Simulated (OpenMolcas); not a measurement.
# What PBE and CCSD(T) cost for SiH2S

SiH2S (SMILES [SiH]S) has 4 atoms, and is taken here as neutral and with spin multiplicity 3, which need not be its ground state. A run at the CCSD(T)/STO-3G level (20 basis functions) finished in 2.8 s in OpenMolcas, on 1 thread of an Arm Neoverse V1.

Neighbour distances: Si–S 2.12 Å, S–H 1.35 Å, Si–H 1.52 Å. Single points, run with OpenMolcas 26.06. Settings: STO-3G (20 functions). Hardware for each run: 1 thread of an Arm Neoverse V1.

| Method | Energy (hartree) | Dipole (D) | Wall time | Notes |
| --- | --- | --- | --- | --- |
| PBE | −680.61975 | 1.60 | 6.6 s | unrestricted |
| SVWN5 | −678.35647 | 1.50 | 5.1 s | unrestricted |
| r²SCAN | −680.93434 | 1.84 | 9.6 s | unrestricted |
| HF | −679.82721 | 2.57 | 1.9 s | unrestricted |
| B3LYP | −680.97238 | 1.72 | 7.5 s | unrestricted |
| M06-2X | −680.99226 | 2.07 | 9.0 s | unrestricted |
| PBE0 | −680.72394 | 1.83 | 6.6 s | unrestricted |
| CCSD(T) | −679.89396 | – | 2.8 s | 10 frozen orbitals; restricted open-shell |

With matching settings and hardware, r²SCAN took about 1.5 times as long as PBE, and PBE0 about as long. No ratio to PBE is drawn for CCSD(T), since the runs differ in settings.

The CCSD(T) run was launched with `pymolcas run.inp > run.log`.

Each time is the wall time of a single run on a shared host, where other jobs can slow it. The results hold for the settings shown, and need not be converged.
